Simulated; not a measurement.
# The cost of calculations on CH3AlClGe

CH3AlClGe (SMILES [CH3][Al+][Ge][Cl]) has 7 atoms, and is taken here with a charge of +1 and with spin multiplicity 3, which need not be its ground state. A run at the r²SCAN-D4/def2-SVP level (97 basis functions) needed 5.4 s, on 1 thread of an Intel Xeon Platinum 8259CL (Cascade Lake).

Neighbour distances: Ge–Cl 2.10 Å, Al–Ge 2.48 Å, Al–C 1.98 Å, C–H 1.10 Å. Single points, run with an electronic-structure code. Settings: unrestricted. Each one ran with 1 thread of an Intel Xeon Platinum 8259CL (Cascade Lake).

| Method | Basis | Energy (hartree) | Wall time | Notes |
| --- | --- | --- | --- | --- |
| r²SCAN-D4 | def2-SVP (97 functions) | −2818.67227 | 5.4 s | no search from other starts |
| HF | STO-3G (44 functions) | −2784.36828 | 0.85 s |  |

No cost ratio is given, since the runs differ in settings.

The r²SCAN-D4/def2-SVP run was launched with `dft run input.yaml --threads 1 --pin off --max-ram 2610MiB --events-out events.jsonl --progress --plain --runs-dir runs`.

Times are wall-clock times, each measured once on a shared host, where other jobs can slow it. The program was a development build of December 2026, and later builds may differ in speed. Unless noted, its times include a search for a lower state from other starts. Results belong to these settings; their convergence is not shown here.
